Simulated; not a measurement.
ScGaO3 at 4 levels of theory: results, times and hardware

The system is a crystal of composition ScGaO3. A run at the HSE06 level (10 atoms, 6×6×2 k mesh) finished in 2.1 min, on 4 threads of an Intel Xeon 6975P-C (Granite Rapids). Every run below took under five minutes.

Cell: 10 atoms, space group C2/m, edges of 5.744, 5.744 and 6.701 Å, angles of 104.7°, 104.7° and 31°, 10.99 Å³ per atom. Single points with forces, stress and bands on a path, run with an electronic-structure code. Settings: no spin polarisation. Each one ran with 4 threads of an Intel Xeon 6975P-C (Granite Rapids).

Method  Basis        k mesh  Gap (eV)  Pressure (GPa)  Largest force (eV/Å)  Wall time
PBE     PAW, 420 eV  8×8×4   4.08      5.8             0.320                 4.8 s
r²SCAN  PAW, 500 eV  8×8×4   4.64      0.0             0.005                 8.1 s
HSE06   PAW, 420 eV  6×6×2   5.88      −0.5            0.091                 2.1 min
PBE0    PAW, 420 eV  6×6×2   6.65      −0.6            0.086                 2.2 min

No ratio to PBE is drawn for r²SCAN, HSE06 or PBE0, since the runs differ in settings.

Starting cell: 10 atoms, space group C2/m, edges of 5.799, 5.799 and 6.782 Å, angles of 104.9°, 104.9° and 31.1°, 11.35 Å³ per atom. Relaxation of cell and atoms, run with an electronic-structure code. Further output: fields on a grid. Settings: plane waves to 500 eV with PAW; an 8×8×4 k mesh; no spin polarisation. r²SCAN took 43 s on 4 threads of an Intel Xeon 6975P-C (Granite Rapids). Result: relaxed volume 10.99 Å³/atom, gap 4.64 eV.

The HSE06 run was launched with:
    dft run input.yaml --threads 4 --pin off --max-ram 6451MiB --backend cpu --events-out ev --progress --plain --runs-dir out

Each time is the wall time of a single run on a shared host, where other jobs can slow it. The program was a development build of December 2026, and later builds may differ in speed. Gaps are read on the k mesh, which can miss the band edges. The results hold for the settings shown, and need not be converged.
